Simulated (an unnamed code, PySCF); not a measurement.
The cost of calculations on C4H9OP

C4H9OP (SMILES CP1(=O)CCC1) has 15 atoms, and is taken here as neutral and with spin multiplicity 1. A run at the CCSD(T)/def2-SVP level (133 basis functions) took 17 s in the unnamed code, on 4 threads of an Arm Neoverse V1.

Neighbour distances: P–O 1.50 Å, C–P 1.83 to 1.86 Å, C–C 1.56 Å, C–H 1.10 Å. Single points, run with the unnamed code. Each one ran with 4 threads of an Arm Neoverse V1.

Method   Basis                       Energy (hartree)  Correlation energy (hartree)  Wall time  Notes
MP2      def2-TZVPP (323 functions)  −573.52224        −1.08408                      6.9 s      10 frozen orbitals
CCSD(T)  def2-SVP (133 functions)    −572.99058        −0.96183                      17 s       10 frozen orbitals

No ratio is drawn from the two times, since the runs differ in settings.

Another geometry was used too. Neighbour distances: P–O 1.47 Å, C–P 1.83 to 1.85 Å, C–C 1.54 Å, C–H 1.08 to 1.09 Å. NMR calculation with field gradients, computed with PySCF 2.14.0 (with in-house routines). Settings: pcSseg-1 (154 functions); density fitting; PBE0. Result: mean C shielding 159.2 ppm, mean H shielding 29.86 ppm, HOMO–LUMO gap 8.46 eV.

Neighbour distances: P–O 1.47 Å, C–P 1.83 to 1.85 Å, C–C 1.54 Å, C–H 1.08 to 1.09 Å. Single point, computed with the unnamed code. Settings: def2-SVP (133 functions); no search from other starts. r²SCAN-D4 took 1.7 s on 4 threads of an Arm Neoverse V1. Result: energy −573.98640 hartree.

The CCSD(T)/def2-SVP run was launched with:
    dft run input.yaml --threads 4 --pin off --max-ram 7830MiB --events-out events.jsonl --progress --plain --runs-dir runs

Each time is the wall time of a single run on a host shared with other jobs, which makes it rough. The times of the unnamed code are those of a development build of December 2026. Unless noted, its times include a search for a lower state from other starts. Results belong to these settings; their convergence is not shown here.
